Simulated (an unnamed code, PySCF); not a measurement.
Timings for Ge2H6O2: CCSD(T) and more

Ge2H6O2 (SMILES [OH][GeH2][GeH2][OH]) has 10 atoms, and is taken here as neutral and with spin multiplicity 1. A run at the CCSD(T)/def2-TZVPP level (242 basis functions) finished in 3.1 min in the unnamed code, on 4 threads of an AMD EPYC 7B13 (Zen 3).

Neighbour distances: Ge–Ge 2.44 Å, Ge–O 1.79 Å, Ge–H 1.53 to 1.55 Å, O–H 0.96 Å. Single points, computed with the unnamed code. Each run used 4 threads of an AMD EPYC 7B13 (Zen 3).

Method     Basis                       Energy (hartree)  Correlation energy (hartree)  HOMO–LUMO gap (eV)  Dipole (D)  Wall time  Notes
BLYP-D4    def2-TZVPP (242 functions)  −4308.26834       –                             4.57                –           1.8 s
revPBE-D4  def2-TZVPP (242 functions)  −4307.82159       –                             4.66                –           1.7 s
B97M-V     def2-TZVPP (242 functions)  −4307.35549       –                             5.17                –           6.5 s
r²SCAN-D4  def2-TZVPP (242 functions)  −4308.08612       –                             5.18                2.02        3.7 s      also forces
BHLYP-D4   def2-TZVPP (242 functions)  −4308.06772       –                             8.71                –           3.3 s
HSE06-D4   def2-TZVPP (242 functions)  −4307.48769       –                             5.95                –           3.3 s
PBE0-D4    def2-TZVPP (242 functions)  −4307.49410       –                             6.72                –           2.9 s
B2PLYP     def2-TZVPP (242 functions)  −4307.34016       –                             –                   –           5.0 s      20 frozen orbitals
MP2        def2-QZVPP (472 functions)  −4305.73281       −1.57213                      –                   –           21 s       20 frozen orbitals
RPA@PBE    def2-TZVPP (242 functions)  −4305.55509       −1.57144                      –                   –           4.6 s      20 frozen orbitals
CCSD(T)    def2-TZVPP (242 functions)  −4305.12846       −1.06006                      –                   –           3.1 min    20 frozen orbitals

On like hardware and at like settings, B2PLYP/def2-TZVPP took about 2.8 times as long as BLYP-D4/def2-TZVPP, RPA@PBE/def2-TZVPP about 2.6 times and CCSD(T)/def2-TZVPP about 110 times. No ratio to BLYP-D4/def2-TZVPP is drawn for r²SCAN-D4/def2-TZVPP or MP2/def2-QZVPP, since the runs differ in settings.

Neighbour distances: Ge–Ge 2.44 Å, Ge–O 1.79 Å, Ge–H 1.53 to 1.55 Å, O–H 0.96 Å. Single points, run with PySCF 2.14.0. Settings: 6-31G* (104 functions). Each run used 1 thread of an Arm Neoverse V1.

Method   Energy (hartree)  Correlation energy (hartree)  HOMO–LUMO gap (eV)  Dipole (D)  Notes
PBE      −4306.70418       –                             4.46                2.28
r²SCAN   −4307.39678       –                             5.14                2.35
B3LYP    −4307.59515       –                             6.19                2.32
B2PLYP   −4306.61251       –                             –                   –           20 frozen orbitals
CCSD(T)  −4304.26348       −0.88034                      –                   –           20 frozen orbitals

The CCSD(T)/def2-TZVPP run was launched with:
    dft run in.yaml --threads 4 --pin off --events-out ev --progress --plain --max-ram 10444MiB

Times are wall-clock times, each measured once on a host shared with other jobs, which makes it rough. The unnamed code was a development build of December 2026, and later builds may differ in speed. Unless noted, its times include a search for a lower state from other starts. Results belong to these settings; their convergence is not shown here.
